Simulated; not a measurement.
# How long does CCSD(T) take for C2H8MgN2?

C2H8MgN2 has 13 atoms, and is taken here as neutral and with spin multiplicity 1. A run at the CCSD(T)/def2-SVP level (114 basis functions) needed 12 s, on 2 threads of an Intel Xeon Platinum 8488C (Sapphire Rapids). Every run below took under a minute.

Neighbour distances include: Mg–N 1.91 to 2.19 Å, Mg–C 2.09 Å, N–N 1.43 Å, C–N 1.42 Å. Single points, run with an electronic-structure code. Each one ran with 2 threads of an Intel Xeon Platinum 8488C (Sapphire Rapids).

| Method | Basis | Energy (hartree) | Correlation energy (hartree) | Wall time | Notes |
| --- | --- | --- | --- | --- | --- |
| MP2 | def2-TZVPP (268 functions) | −389.93057 | −0.99314 | 4.8 s | 5 frozen orbitals |
| CCSD(T) | def2-SVP (114 functions) | −389.40263 | −0.75123 | 12 s | 5 frozen orbitals |

No cost ratio is given, since the runs differ in settings.

Another geometry was used too. Neighbour distances include: Mg–N 1.90 to 2.25 Å, Mg–C 2.10 Å, N–N 1.44 Å, C–N 1.43 Å. Single point, computed with an electronic-structure code. Settings: def2-SVP (114 functions); no search from other starts. r²SCAN-D4 took 1.8 s on 2 threads of an Intel Xeon Platinum 8488C (Sapphire Rapids). Result: energy −390.20650 hartree, HOMO–LUMO gap 2.53 eV.

The CCSD(T)/def2-SVP run was launched with `dft run input.yaml --threads 2 --pin off --max-ram 5220MiB --events-out events.jsonl --progress --plain --runs-dir runs`.

Times are wall-clock times, each measured once on a host shared with other jobs, which makes it rough. The times of the program are those of a development build of December 2026. Unless noted, its times include a search for a lower state from other starts. Results belong to these settings; their convergence is not shown here.
